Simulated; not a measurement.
# The cost of calculations on Si3

Si3 has 3 atoms, and is taken here with a charge of +1 and with spin multiplicity 2. A run at the CCSD(T)/def2-TZVPP level (126 basis functions) finished in 4.0 s, on 4 threads of an Arm Neoverse V1, building on an earlier run. Every run below took under a minute.

Neighbour distances: Si–Si 2.17 to 2.75 Å. Single points, computed with an electronic-structure code. Settings: unrestricted.

| Method | Basis | Energy (hartree) | Correlation energy (hartree) | Wall time | Hardware | Notes |
| --- | --- | --- | --- | --- | --- | --- |
| PBE | cc-pVDZ (54 functions) | −867.63767 | – | 9.0 s | 1 thread, AMD EPYC 7R13 (Zen 3) |  |
| B97M-V | cc-pVDZ (54 functions) | −867.85127 | – | 37 s | 1 thread, AMD EPYC 7R13 (Zen 3) |  |
| r²SCAN | cc-pVDZ (54 functions) | −867.98244 | – | 20 s | 1 thread, AMD EPYC 7R13 (Zen 3) | also forces |
| HF | cc-pVDZ (54 functions) | −866.40559 | – | 7.5 s | 1 thread, AMD EPYC 7R13 (Zen 3) |  |
| B3LYP | cc-pVDZ (54 functions) | −868.11703 | – | 3.5 s | 1 thread, AMD EPYC 7R13 (Zen 3) |  |
| PBE0 | cc-pVDZ (54 functions) | −867.70221 | – | 4.4 s | 1 thread, AMD EPYC 7R13 (Zen 3) | also forces |
| ωB97M-V | cc-pVDZ (54 functions) | −868.01516 | – | 15 s | 1 thread, AMD EPYC 7R13 (Zen 3) | also forces |
| B2PLYP | cc-pVDZ (54 functions) | −867.69551 | – | 7.0 s | 1 thread, AMD EPYC 7R13 (Zen 3) | 15 frozen orbitals |
| RPA@PBE | cc-pVDZ (54 functions) | −866.79588 | −0.42689 | 13 s | 1 thread, AMD EPYC 7R13 (Zen 3) | 15 frozen orbitals |
| RPA@PBE | cc-pVTZ (102 functions) | −866.90717 | −0.51434 | 14 s | 1 × NVIDIA H100 + 2 threads, AMD EPYC 7R13 (Zen 3) | 15 frozen orbitals |

No ratio to PBE/cc-pVDZ is drawn for the higher levels, because of different hardware or settings or searches for a lower state. ⟨S²⟩ of the unrestricted determinant reaches 1.53, against 0.75 for a pure spin state.

Another geometry was used too. Neighbour distances: Si–Si 2.24 to 2.51 Å. Single points, computed with an electronic-structure code. Settings: unrestricted; no search from other starts; started from an earlier run. Each run used 4 threads of an Arm Neoverse V1.

| Method | Basis | Energy (hartree) | Correlation energy (hartree) | Wall time | Notes |
| --- | --- | --- | --- | --- | --- |
| PBE-D4 | def2-TZVP (111 functions) | −867.66721 | – | 1.2 s |  |
| MP2 | def2-TZVP (111 functions) | −866.67663 | −0.24078 | 0.85 s | 15 frozen orbitals |
| CCSD(T) | def2-TZVPP (126 functions) | −866.74431 | −0.30824 | 4.0 s | 15 frozen orbitals |

No ratio to PBE-D4/def2-TZVP is drawn for MP2/def2-TZVP or CCSD(T)/def2-TZVPP, because of different settings or a start from an earlier run. ⟨S²⟩ of the unrestricted determinant reaches 1.73, against 0.75 for a pure spin state. The T1 diagnostic reaches 0.078, so coupled cluster is less dependable here than usual.

The CCSD(T)/def2-TZVPP run was launched with `dft run in.yaml --threads 4 --pin off --events-out ev --progress --plain --max-ram 3916MiB`.

Each time is the wall time of a single run on a shared host, where other jobs can slow it. Other jobs may have used the GPU too. The times of the program are those of a development build of December 2026. Unless noted, its times include a search for a lower state from other starts. Results belong to these settings; their convergence is not shown here.
